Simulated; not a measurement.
# C5H4Cl2: results and run times by method

C5H4Cl2 (SMILES ClC(Cl)=C1C=CC1) has 11 atoms, and is taken here as neutral and with spin multiplicity 1. A run at the CCSD(T)/def2-SVP level (126 basis functions) took 23 s, on 2 threads of an Intel Xeon at 2.7 GHz.

Neighbour distances: C–Cl 1.74 Å, C–C 1.35 to 1.54 Å, C–H 1.10 to 1.11 Å. Single points, run with an electronic-structure code. Hardware for each run: 2 threads of an Intel Xeon at 2.7 GHz.
- MP2 (def2-TZVPP, 295 functions; 15 frozen orbitals): 16 s; energy −1111.83686 hartree, correlation energy −1.17069 hartree
- CCSD(T) (def2-SVP, 126 functions; 15 frozen orbitals): 23 s; energy −1111.15460 hartree, correlation energy −1.01821 hartree

No ratio is drawn from the two times, since the runs differ in settings.

Another geometry was used too. Neighbour distances: C–Cl 1.72 Å, C–C 1.32 to 1.52 Å, C–H 1.07 to 1.09 Å. Single point, run with an electronic-structure code. Settings: def2-SVP (126 functions); no search from other starts. r²SCAN-D4 took 2.5 s on 2 threads of an Intel Xeon at 2.7 GHz. Result: energy −1112.65294 hartree.

The CCSD(T)/def2-SVP run was launched with `dft run input.yaml --threads 2 --pin off --max-ram 4350MiB --events-out events.jsonl --progress --plain --runs-dir runs`.

Each time is the wall time of a single run on a shared host, where other jobs can slow it. The program was a development build of December 2026, and later builds may differ in speed. Unless noted, its times include a search for a lower state from other starts. The results hold for the settings shown, and need not be converged.
